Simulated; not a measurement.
C2H8AlNO: results and run times by method

C2H8AlNO has 13 atoms, and is taken here as neutral and with spin multiplicity 1. A run at the CCSD(T)/def2-TZVPP level (278 basis functions) needed 33 s, on 8 threads of an AMD EPYC 9R45 (Zen 5). Every run below took under a minute.

Neighbour distances include: Al–O 1.70 Å, Al–N 1.77 Å, C–N 1.44 Å, Al–H 1.57 Å. The geometry need not be a minimum. Single points, computed with an electronic-structure code. Each run used 8 threads of an AMD EPYC 9R45 (Zen 5).

Method     Basis                       Energy (hartree)  Correlation energy (hartree)  HOMO–LUMO gap (eV)  Wall time  Notes
LDA        def2-TZVPP (278 functions)  −450.79050        –                             –                   0.40 s
PBE-D4     def2-TZVPP (278 functions)  −453.20674        –                             –                   0.55 s
B97M-V     def2-TZVPP (278 functions)  −453.51447        –                             –                   1.7 s
r²SCAN-D4  def2-TZVPP (278 functions)  −453.45750        –                             –                   0.90 s
HF         STO-3G (37 functions)       −446.12478        –                             –                   0.10 s
B3LYP-D4   def2-TZVPP (278 functions)  −453.64889        –                             –                   0.75 s
PBE0-D4    def2-TZVPP (278 functions)  −453.24733        –                             6.46                0.80 s
ωB97M-V    def2-TZVPP (278 functions)  −453.49091        –                             –                   1.8 s
B2PLYP     def2-TZVPP (278 functions)  −453.31810        –                             –                   1.4 s      9 frozen orbitals
MP2        def2-QZVPP (538 functions)  −452.76368        −0.95136                      –                   6.0 s      9 frozen orbitals
RPA@PBE    def2-TZVPP (278 functions)  −453.19555        −1.45748                      –                   2.2 s      9 frozen orbitals
CCSD(T)    def2-TZVPP (278 functions)  −452.75720        −0.96284                      –                   33 s       9 frozen orbitals

With matching settings and hardware, B2PLYP/def2-TZVPP took about 0.85 times as long as B97M-V/def2-TZVPP, RPA@PBE/def2-TZVPP about 1.3 times and CCSD(T)/def2-TZVPP about 19 times. A ratio under one can come from fewer iterations or a quieter host. No ratio to B97M-V/def2-TZVPP is drawn for B3LYP-D4/def2-TZVPP, PBE0-D4/def2-TZVPP or MP2/def2-QZVPP, because of different settings or a very short run.

The CCSD(T)/def2-TZVPP run was launched with:
    dft run in.yaml --threads 8 --pin off --events-out ev --progress --plain --max-ram 19148MiB

Times are wall-clock times, each measured once on a shared host, where other jobs can slow it. The program was a development build of December 2026, and later builds may differ in speed. Unless noted, its times include a search for a lower state from other starts. The results hold for the settings shown, and need not be converged.
